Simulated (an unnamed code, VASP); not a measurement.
Sn16HSe16 at 3 levels of theory: results, times and hardware

The system is a supercell of composition Sn16HSe16. A run at the r²SCANh level (33 atoms, 1×1×1 k mesh) finished in 24 min in VASP, on one NVIDIA H100 GPU and 4 MPI ranks on an AMD EPYC 7R13 (Zen 3).

Cell: 33 atoms, edges of 11.812, 8.416 and 9.117 Å, angles of 90°, 27.46 Å³ per atom. Single points with forces, stress and populations, run with VASP 6.6.1. Settings: a 1×1×1 k mesh; spin-polarised; total moment held.

Method   Basis                      Pressure (GPa)  Largest force (eV/Å)  Net moment (μB)  Wall time  Hardware                                              Notes
PBE      PAW (H, Se, Sn_d), 400 eV  2.2             0.026                 1.00             5.7 min    1 MPI rank, Intel Xeon
r²SCANh  PAW (H, Se, Sn_d), 440 eV  0.5             0.355                 1.00             24 min     1 × NVIDIA H100 + 4 MPI ranks, AMD EPYC 7R13 (Zen 3)  PRECFOCK = Fast; also fields on a grid

No ratio is drawn from the two times, since the runs differ in hardware and settings. The time of r²SCANh includes a first step with PBE, which took 4.6 min. A busy host probably lengthened the run of r²SCANh.

Cell: 33 atoms, edges of 11.812, 8.416 and 9.117 Å, angles of 90°, 27.46 Å³ per atom. Its atoms' positions may differ from those above. Single points with forces, run with the unnamed code. Settings: a 1×1×1 shifted k mesh; spin-polarised; total moment held. Each run used one NVIDIA H100 GPU and 2 threads of an AMD EPYC 7R13 (Zen 3).

Method  Basis                         Gap (eV)  Largest force (eV/Å)  Net moment (μB)
PBE     PAW (an earlier set), 550 eV  0.10      0.035                 1.00
r²SCAN  PAW (an earlier set), 500 eV  0.17      0.249                 1.00

Each step of the r²SCANh run was launched with:
    mpirun -np 4 vasp_gam > vasp.out

Each time is the wall time of a single run on a host shared with other jobs, which makes it rough. Other jobs may have used the GPU too. The unnamed code was a development build of December 2026. Gaps lie between the cell's highest filled and lowest empty level on the k mesh. The 1×1×1 mesh is coarse, and a denser one would cost more. The results hold for the settings shown, and need not be converged.
